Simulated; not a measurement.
# What r²SCAN and CCSD(T) cost for Si3H7SBr

Si3H7SBr (SMILES [SiH3][SiH](S)[SiH2]Br) has 12 atoms, and is taken here as neutral and with spin multiplicity 1. A run at the CCSD(T)/def2-SVP level (139 basis functions) finished in 13 s, on 2 threads of an Intel Xeon 6975P-C (Granite Rapids).

Neighbour distances include: Si–Br 2.26 Å, Si–S 2.18 Å, Si–Si 2.35 Å, S–H 1.36 Å. Single points, run with an electronic-structure code. Each run used 2 threads of an Intel Xeon 6975P-C (Granite Rapids).
- MP2 (def2-TZVPP, 314 functions; 29 frozen orbitals): 9.6 s; energy −3841.76527 hartree, correlation energy −0.82425 hartree
- CCSD(T) (def2-SVP, 139 functions; 29 frozen orbitals): 13 s; energy −3840.92739 hartree, correlation energy −0.75134 hartree

No cost ratio is given, since the runs differ in settings.

Another geometry was used too. Neighbour distances include: Si–Br 2.24 Å, Si–S 2.18 Å, Si–Si 2.33 Å, S–H 1.32 Å. Single point, run with an electronic-structure code. Settings: def2-SVP (139 functions); no search from other starts. r²SCAN-D4 took 1.6 s on 2 threads of an Intel Xeon 6975P-C (Granite Rapids). Result: energy −3844.27412 hartree, HOMO–LUMO gap 4.46 eV.

The CCSD(T)/def2-SVP run was launched with `dft run input.yaml --threads 2 --pin off --max-ram 5220MiB --events-out events.jsonl --progress --plain --runs-dir runs`.

Times are wall-clock times, each measured once on a shared host, where other jobs can slow it. The times of the program are those of a development build of December 2026. Unless noted, its times include a search for a lower state from other starts. Results belong to these settings; their convergence is not shown here.
